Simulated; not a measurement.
# C2H3Mg at 3 levels of theory: results, times and hardware

C2H3Mg (SMILES [CH]=[CH][MgH]) has 6 atoms, and is taken here as neutral and with spin multiplicity 2. A run at the CCSD(T)/def2-TZVP level (112 basis functions) finished in 60 s, on 1 thread of an Arm Neoverse V1. Every run below took under five minutes.

Neighbour distances: Mg–C 2.38 Å, C–C 1.23 Å, Mg–H 1.78 Å, C–H 1.06 to 1.07 Å. Single points, run with an electronic-structure code. Settings: unrestricted. Each run used 1 thread of an Arm Neoverse V1.

| Method | Basis | Energy (hartree) | Wall time | Notes |
| --- | --- | --- | --- | --- |
| r²SCAN-D4 | def2-SVP (61 functions) | −277.74482 | 3.0 s | no search from other starts |
| HF | STO-3G (22 functions) | −273.43677 | 0.16 s |  |

No ratio is drawn from the two times, since the runs differ in settings. ⟨S²⟩ of the unrestricted determinant reaches 1.15, against 0.75 for a pure spin state.

Another geometry was used too. Neighbour distances: Mg–C 2.09 Å, C–C 1.31 Å, Mg–H 1.70 Å, C–H 1.10 Å. Single point, run with an electronic-structure code. Settings: def2-TZVP (112 functions); unrestricted. CCSD(T) (3 frozen orbitals) took 60 s on 1 thread of an Arm Neoverse V1. Result: energy −277.55003 hartree, correlation energy −0.54283 hartree.

The CCSD(T)/def2-TZVP run was launched with `dft run input.yaml --threads 1 --pin off --max-ram 2610MiB --events-out events.jsonl --progress --plain --runs-dir runs`.

Each time is the wall time of a single run on a host shared with other jobs, which makes it rough. The program was a development build of December 2026, and later builds may differ in speed. Unless noted, its times include a search for a lower state from other starts. Results belong to these settings; their convergence is not shown here.
